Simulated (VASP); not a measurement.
# What PBE and r²SCAN cost for Sr7Tl

The system is a crystal of composition Sr7Tl. A run at the r²SCAN level (8 atoms, 6×6×6 k mesh) took 36 min in VASP, with 1 MPI rank on an AMD EPYC (Zen 5).

Cell: 8 atoms, space group P-6m2, edges of 8.310, 8.310 and 6.618 Å, angles of 90°, 90° and 120°, 49.48 Å³ per atom. Single points with forces and stress, run with VASP 6.6.1. Settings: a 6×6×6 k mesh; no spin polarisation.

| Method | Basis | Gap (eV) | Pressure (GPa) | Largest force (eV/Å) | Wall time | Hardware | Notes |
| --- | --- | --- | --- | --- | --- | --- | --- |
| PBE | PAW (Sr_sv, Tl_d), 520 eV | none | 0.0 | 0.001 | 25 min | 1 MPI rank, Intel Xeon Platinum 8259CL (Cascade Lake) | also fields on a grid |
| r²SCAN | PAW (Sr_sv, Tl_d), 550 eV | none | 0.1 | 0.052 | 36 min | 1 MPI rank, AMD EPYC (Zen 5) |  |

No ratio is drawn from the two times, since the runs differ in hardware and settings. The time of r²SCAN includes a first step with PBE, which took 8.2 min.

Each step of the r²SCAN run was launched with `mpirun -np 1 vasp_std > vasp.out`.

Each time is the wall time of a single run on a host shared with other jobs, which makes it rough. The results hold for the settings shown, and need not be converged.
